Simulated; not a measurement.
# Timings for CH3MgSi: PBE, CCSD(T) and more

CH3MgSi (SMILES [CH2]1[Mg][SiH]1) has 6 atoms, and is taken here as neutral and with spin multiplicity 2. A run at the CCSD(T)/def2-TZVPP level (147 basis functions) finished in 85 s, on 2 threads of an Arm Neoverse V1.

Neighbour distances include: Mg–Si 2.67 Å, Si–C 1.79 Å, Mg–C 2.33 Å, Si–H 1.52 Å. Single points, computed with an electronic-structure code. Settings: def2-TZVPP (147 functions); unrestricted. Each one ran with 2 threads of an Arm Neoverse V1.

| Method | Energy (hartree) | Correlation energy (hartree) | Wall time | Notes |
| --- | --- | --- | --- | --- |
| PBE-D4 | −529.09912 | – | 4.0 s |  |
| r²SCAN-D4 | −529.34368 | – | 12 s |  |
| B3LYP-D4 | −529.47339 | – | 6.0 s |  |
| PBE0-D4 | −529.14738 | – | 6.5 s |  |
| ωB97M-V | −529.36154 | – | 15 s |  |
| CCSD(T) | −528.62373 | −0.52106 | 85 s | 7 frozen orbitals |

No ratio to PBE-D4 is drawn for the higher levels, because of different settings or searches for a lower state. ⟨S²⟩ of the unrestricted determinant reaches 0.95, against 0.75 for a pure spin state.

The CCSD(T) run was launched with `dft run in.yaml --threads 2 --pin off --events-out ev --progress --plain --max-ram 4352MiB`.

Times are wall-clock times, each measured once on a shared host, where other jobs can slow it. The times of the program are those of a development build of December 2026. Unless noted, its times include a search for a lower state from other starts. The results hold for the settings shown, and need not be converged.
